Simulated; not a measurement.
BSi4NH12 at 2 levels of theory: results, times and hardware

BSi4NH12 (SMILES BN([SiH3])[SiH2][SiH2][SiH3]) has 18 atoms, and is taken here as neutral and with spin multiplicity 3, which need not be its ground state. A run at the PBE0/def2-SVPD level (232 basis functions) took 2.0 min, on 2 threads of an Arm Neoverse V2.

Neighbour distances include: Si–Si 2.35 Å, Si–N 1.77 to 1.78 Å, B–N 1.41 Å, Si–H 1.49 to 1.50 Å. Single point, run with an electronic-structure code. Settings: def2-SVPD (232 functions); unrestricted. PBE0 took 2.0 min on 2 threads of an Arm Neoverse V2. Result: energy −1243.62144 hartree.

Another geometry was used too. Neighbour distances include: Si–Si 2.31 to 2.32 Å, Si–N 1.75 to 1.77 Å, B–N 1.40 Å, Si–H 1.46 to 1.48 Å. Single point, computed with an electronic-structure code. Settings: def2-SVP (160 functions); unrestricted; no search from other starts. r²SCAN-D4 took 13 s on 2 threads of an Arm Neoverse V2. Result: energy −1244.05496 hartree.

The PBE0/def2-SVPD run was launched with:
    dft run input.yaml --threads 2 --pin off --max-ram 6090MiB --events-out events.jsonl --progress --plain --runs-dir runs

Each time is the wall time of a single run on a host shared with other jobs, which makes it rough. The times of the program are those of a development build of December 2026. Unless noted, its times include a search for a lower state from other starts. The results hold for the settings shown, and need not be converged.
